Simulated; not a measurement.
# The cost of calculations on Cs8LiSn8Br24

The system is a supercell of composition Cs8LiSn8Br24 with a charge of +1 per cell. A run at the HSE06 level (41 atoms, 1×1×1 shifted k mesh) took 25 s, on one NVIDIA GB300 GPU and 8 threads of an Arm Neoverse V2.

Cell: 41 atoms, edges of 11.500 Å, angles of 90°, 37.09 Å³ per atom. Single point with forces, populations and analysis of states, computed with an electronic-structure code. Settings: plane waves to 420 eV with PAW; a 1×1×1 shifted k mesh; no spin polarisation; symmetry off. HSE06 took 25 s on one NVIDIA GB300 GPU and 8 threads of an Arm Neoverse V2. Result: gap 2.97 eV, largest force 0.045 eV/Å.

Starting cell: 41 atoms, edges of 11.500 Å, angles of 90°, 37.09 Å³ per atom. Its atoms' positions may differ from those above. Relaxation of the atoms, run with an electronic-structure code. Further output: populations. Settings: plane waves to 420 eV with PAW; a 1×1×1 shifted k mesh; no spin polarisation; symmetry off. PBEsol took 20 s on one NVIDIA GB300 GPU and 8 threads of an Arm Neoverse V2. Result: gap 2.27 eV.

The HSE06 run was launched with `dft run in.yaml --threads 8 --pin off --max-ram 118750MiB --runs-dir r --events-out ev --progress --plain --backend cuda --devices 0,`.

Times are wall-clock times, each measured once on a host shared with other jobs, which makes it rough. Other jobs may have used the GPU too. The times of the program are those of a development build of December 2026. Gaps lie between the cell's highest filled and lowest empty level on the k mesh. Results belong to these settings; their convergence is not shown here.
